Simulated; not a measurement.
# What r²SCANh and ωB97M-V cost for CH2ClO4Si

CH2ClO4Si (SMILES O=C([O-])O.O[Si]Cl) has 9 atoms, and is taken here with a charge of −1 and with spin multiplicity 1. A run at the ωB97M-V/6-31G* level (117 basis functions) took 26 s, on 1 thread of an Intel Xeon at 2.5 GHz (Skylake/Cascade Lake). Every run below took under a minute.

Neighbour distances: Si–Cl 2.11 Å, Si–O 1.64 Å, C–O 1.23 to 1.43 Å, O–H 0.96 Å. No bond of normal length joins CHO3 and SiHOCl, which come within 2.48 Å. Single points, run with an electronic-structure code. Settings: 6-31G* (117 functions). Each run used 1 thread of an Intel Xeon at 2.5 GHz (Skylake/Cascade Lake).

| Method | Energy (hartree) | Wall time |
| --- | --- | --- |
| r²SCANh-D3(BJ)-ATM | −1089.73892 | 18 s |
| ωB97M-V | −1089.85854 | 26 s |

No cost ratio is given, because of searches for a lower state.

The ωB97M-V run was launched with `dft run input.yaml --threads 1 --pin off --max-ram 2610MiB --events-out events.jsonl --progress --plain --runs-dir runs`.

Each time is the wall time of a single run on a host shared with other jobs, which makes it rough. The times of the program are those of a development build of December 2026. Unless noted, its times include a search for a lower state from other starts. The results hold for the settings shown, and need not be converged.
